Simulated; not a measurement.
# Timings for CH2AlFSi: r²SCAN, CCSD(T) and more

CH2AlFSi (SMILES [F][Al]1[CH2][Si]1) has 6 atoms, and is taken here as neutral and with spin multiplicity 1. A run at the CCSD(T)/def2-TZVP level (148 basis functions) took 29 s, on 1 thread of an Arm Neoverse V1. Every run below took under a minute.

Neighbour distances include: Al–Si 2.39 Å, Al–F 1.68 Å, Si–C 1.95 Å, Al–C 2.08 Å. Single points, run with an electronic-structure code. Each one ran with 1 thread of an Arm Neoverse V1.

| Method | Basis | Energy (hartree) | Wall time | Notes |
| --- | --- | --- | --- | --- |
| r²SCAN-D4 | def2-SVP (74 functions) | −670.64650 | 2.2 s | no search from other starts |
| HF | STO-3G (30 functions) | −661.09058 | 0.18 s |  |

No cost ratio is given, since the runs differ in settings.

Another geometry was used too. Neighbour distances include: Al–Si 2.33 Å, Al–F 1.67 Å, Si–C 1.82 Å, Al–C 2.18 Å. Single point, run with an electronic-structure code. Settings: def2-TZVP (148 functions). CCSD(T) (12 frozen orbitals) took 29 s on 1 thread of an Arm Neoverse V1. Result: energy −670.02031 hartree, correlation energy −0.64428 hartree.

The CCSD(T)/def2-TZVP run was launched with `dft run input.yaml --threads 1 --pin off --max-ram 2610MiB --events-out events.jsonl --progress --plain --runs-dir runs`.

Each time is the wall time of a single run on a shared host, where other jobs can slow it. The program was a development build of December 2026, and later builds may differ in speed. Unless noted, its times include a search for a lower state from other starts. Results belong to these settings; their convergence is not shown here.
